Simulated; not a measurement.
# How long does MP2 take for Ru2H?

Ru2H has 3 atoms, and is taken here with a charge of −1 and with spin multiplicity 1. A run at the MP2/def2-TZVPD level (89 basis functions) took 1.6 s, on 4 threads of an Arm Neoverse V2, building on an earlier run. Every run below took under ten seconds.

Neighbour distances: Ru–Ru 2.00 Å, Ru–H 1.66 Å. Single points, computed with an electronic-structure code. Settings: no search from other starts. Each one ran with 4 threads of an Arm Neoverse V2.

| Method | Basis | Energy (hartree) | Correlation energy (hartree) | HOMO–LUMO gap (eV) | Wall time | Notes |
| --- | --- | --- | --- | --- | --- | --- |
| PBE-D4 | def2-TZVPD (89 functions) | −190.39779 | – | – | 0.65 s | core potential; started from an earlier run |
| B97M-V | def2-TZVPD (89 functions) | −190.28922 | – | 0.15 | 7.0 s | core potential; started from an earlier run |
| r²SCAN-D4 | def2-TZVPD (89 functions) | −190.38412 | – | 0.11 | 5.5 s | core potential; started from an earlier run |
| HF | def2-TZVPD (89 functions) | −188.54547 | – | 5.01 | 0.55 s | core potential; started from an earlier run |
| BHLYP-D4 | def2-TZVPD (89 functions) | −190.00570 | – | 3.31 | 1.7 s | core potential; started from an earlier run |
| r²SCAN0-D4 | def2-TZVPD (89 functions) | −190.24247 | – | 2.04 | 2.9 s | core potential; started from an earlier run |
| ωB97M-V | STO-3G (55 functions) | −8799.60873 | – | – | 4.7 s |  |
| PBE-QIDH | def2-TZVPD (89 functions) | −190.07658 | – | – | 1.6 s | no frozen orbitals; core potential; started from an earlier run |
| MP2 | def2-TZVPD (89 functions) | −189.70587 | −1.16040 | – | 1.6 s | no frozen orbitals; core potential; started from an earlier run |

No ratio to PBE-D4/def2-TZVPD is drawn for the higher levels, because of different settings or a start from an earlier run. The highest filled level lies above zero in at least one run, where the extra charge is then held only by the finite basis.

The MP2/def2-TZVPD run was launched with `dft run in.yaml --threads 4 --pin off --events-out ev --progress --plain --max-ram 3916MiB`.

Each time is the wall time of a single run on a host shared with other jobs, which makes it rough. The program was a development build of December 2026, and later builds may differ in speed. The results hold for the settings shown, and need not be converged.
